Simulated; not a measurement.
# How long does r²SCAN take for Si3H3Br?

Si3H3Br (SMILES [Si]=[SiH][SiH2]Br) has 7 atoms, and is taken here as neutral and with spin multiplicity 1. A run at the r²SCAN-D4/def2-SVP level (101 basis functions) needed 6.3 s, on 1 thread of an AMD EPYC (Zen 3). Every run below took under ten seconds.

Neighbour distances: Si–Br 2.28 Å, Si–Si 2.20 to 2.29 Å, Si–H 1.46 to 1.49 Å. Single points, computed with an electronic-structure code. Each run used 1 thread of an AMD EPYC (Zen 3).
- r²SCAN-D4 (def2-SVP, 101 functions; no search from other starts): 6.3 s; energy −3443.70523 hartree, HOMO–LUMO gap 1.11 eV
- HF (STO-3G, 48 functions): 1.6 s; energy −3403.11897 hartree

No cost ratio is given, since the runs differ in settings.

The r²SCAN-D4/def2-SVP run was launched with `dft run input.yaml --threads 1 --pin off --max-ram 2610MiB --events-out events.jsonl --progress --plain --runs-dir runs`.

Times are wall-clock times, each measured once on a host shared with other jobs, which makes it rough. The times of the program are those of a development build of December 2026. Unless noted, its times include a search for a lower state from other starts. The results hold for the settings shown, and need not be converged.
